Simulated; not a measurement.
# What r²SCAN and HSE06 cost for Be16SeS15

The system is a periodic cell of composition Be16SeS15. A run at the HSE06 level (64 atoms, 1×1×1 k mesh) needed 80 s, on 7 threads of an Arm Neoverse V2. Every run below took under five minutes.

Cell: 64 atoms, space group Cmm2, edges of 9.712 Å, angles of 90°, 14.31 Å³ per atom. Single points with forces, populations and analysis of states, run with an electronic-structure code. Settings: a 1×1×1 k mesh; no spin polarisation. Each run used 7 threads of an Arm Neoverse V2.

| Method | Basis | Gap (eV) | Largest force (eV/Å) | Wall time |
| --- | --- | --- | --- | --- |
| r²SCAN | PAW, 500 eV | 3.38 | 0.093 | 17 s |
| HSE06 | PAW, 420 eV | – | 0.087 | 80 s |

No ratio is drawn from the two times, since the runs differ in settings. At one k point in this cell, the results of HSE06 may be off.

The HSE06 run was launched with `dft run in.yaml --threads 7 --pin off --max-ram 13300MiB --runs-dir r --events-out ev --progress --plain`.

Each time is the wall time of a single run on a shared host, where other jobs can slow it. The times of the program are those of a development build of December 2026. Gaps are read on the k mesh, which can miss the band edges. Results belong to these settings; their convergence is not shown here.
